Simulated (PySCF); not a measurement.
# Timings for C4H5F2NO: KT2 and PBE0

C4H5F2NO (SMILES [H]N=CC(=C)OC(F)F) has 13 atoms, and is taken here as neutral and with spin multiplicity 1. A TDDFT calculation at the PBE0/def2-SVPD level (209 basis functions) took 33 s in PySCF, on 1 thread of an Arm Neoverse V1. Every run below took under a minute.

Neighbour distances include: C–F 1.34 to 1.36 Å, C–O 1.35 to 1.39 Å, C–N 1.25 Å, C–C 1.33 to 1.48 Å. TDDFT calculations with polarisability, computed with PySCF 2.14.0 (with in-house routines). Settings: density fitting. Each run used 1 thread of an Arm Neoverse V1.

| Method | Basis | Lowest singlet excitation (eV) | HOMO–LUMO gap (eV) | Wall time | Notes |
| --- | --- | --- | --- | --- | --- |
| KT2 | pcSseg-1 (161 functions) | 4.30 | 4.05 | 27 s | 3 singlets |
| PBE0 | def2-SVPD (209 functions) | 4.52 | 6.28 | 33 s | 6 singlets |

No ratio is drawn from the two times, since the runs differ in settings.

Each time is the wall time of a single run on a host shared with other jobs, which makes it rough. Results belong to these settings; their convergence is not shown here.
